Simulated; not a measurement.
Si15C15F at 4 levels of theory: results, times and hardware

The system is a supercell of composition Si15C15F with a charge of −2 per cell. A run at the HSE06 level (31 atoms, 1×1×1 shifted k mesh) took 31 s, on one NVIDIA H100 GPU and 2 threads of an AMD EPYC 7R13 (Zen 3), building on an earlier run. Every run below took under a minute.

Cell: 31 atoms, edges of 7.586 Å, angles of 109.5°, 10.84 Å³ per atom. Single points with forces, run with an electronic-structure code. Settings: a 1×1×1 shifted k mesh; spin-polarised; total moment held. Hardware for each run: one NVIDIA H100 GPU and 2 threads of an AMD EPYC 7R13 (Zen 3).

Method  Basis                         Gap (eV)  Largest force (eV/Å)  Net moment (μB)  Wall time  Notes
LDA     PAW (an earlier set), 420 eV  0.33      0.265                 1.00             21 s
PBE     PAW (an earlier set), 550 eV  0.57      0.011                 1.00             7.9 s
r²SCAN  PAW (an earlier set), 500 eV  0.98      0.371                 1.00             19 s
HSE06   PAW (an earlier set), 420 eV  1.46      0.396                 1.00             31 s       started from an earlier run; also populations, field gradients and analysis of states

No ratio to PBE is drawn for r²SCAN or HSE06, since the runs differ in settings. The gap is 1.13 eV wider with HSE06 than with LDA. At one k point in this cell, the results of HSE06 may be off.

Times are wall-clock times, each measured once on a shared host, where other jobs can slow it. Other jobs may have used the GPU too. The times of the program are those of a development build of December 2026. With spin, its times can include a search for a lower state. Gaps lie between the cell's highest filled and lowest empty level on the k mesh. The 1×1×1 mesh is coarse, and a denser one would cost more. Results belong to these settings; their convergence is not shown here.
